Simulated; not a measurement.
Timings for CH10AlBSi2: PBE, CCSD(T) and more

CH10AlBSi2 (SMILES [AlH2][SiH2]BC[SiH3]) has 15 atoms, and is taken here as neutral and with spin multiplicity 1. A run at the CCSD(T)/def2-TZVPP level (328 basis functions) took 17 min, on 4 threads of an Arm Neoverse V2.

Neighbour distances include: Al–Si 2.46 Å, Si–C 1.90 Å, B–Si 2.00 Å, B–C 1.54 Å. Single points, computed with an electronic-structure code. Hardware for each run: 4 threads of an Arm Neoverse V2.

Method     Basis                       Energy (hartree)  Correlation energy (hartree)  HOMO–LUMO gap (eV)  Dipole (D)  Wall time  Notes
PBE-D4     def2-TZVPP (328 functions)  −889.84753        –                             2.97                0.95        3.6 s      also forces
r²SCAN-D4  def2-TZVPP (328 functions)  −890.26676        –                             3.40                0.94        7.0 s      also forces
PBE0-D4    def2-TZVPP (328 functions)  −889.95049        –                             4.74                –           5.0 s
ωB97M-V    def2-TZVPP (328 functions)  −890.26858        –                             8.39                0.92        18 s       also forces
ωB97X-V    def2-TZVPP (328 functions)  −890.24691        –                             8.85                –           12 s
B2PLYP     def2-TZVPP (328 functions)  −889.95566        –                             –                   –           8.5 s      17 frozen orbitals
MP2        def2-QZVPP (624 functions)  −888.85427        −0.65312                      –                   –           36 s       17 frozen orbitals
CCSD(T)    def2-TZVPP (328 functions)  −888.89426        −0.72104                      –                   –           17 min     17 frozen orbitals

On like hardware and at like settings, r²SCAN-D4/def2-TZVPP took about 1.9 times as long as PBE-D4/def2-TZVPP, and ωB97M-V/def2-TZVPP about 5.0 times. No ratio to PBE-D4/def2-TZVPP is drawn for the other higher levels, since the runs differ in settings.

The CCSD(T)/def2-TZVPP run was launched with:
    dft run in.yaml --threads 4 --pin off --events-out ev --progress --plain --max-ram 10444MiB

Times are wall-clock times, each measured once on a shared host, where other jobs can slow it. The program was a development build of December 2026, and later builds may differ in speed. Unless noted, its times include a search for a lower state from other starts. Results belong to these settings; their convergence is not shown here.
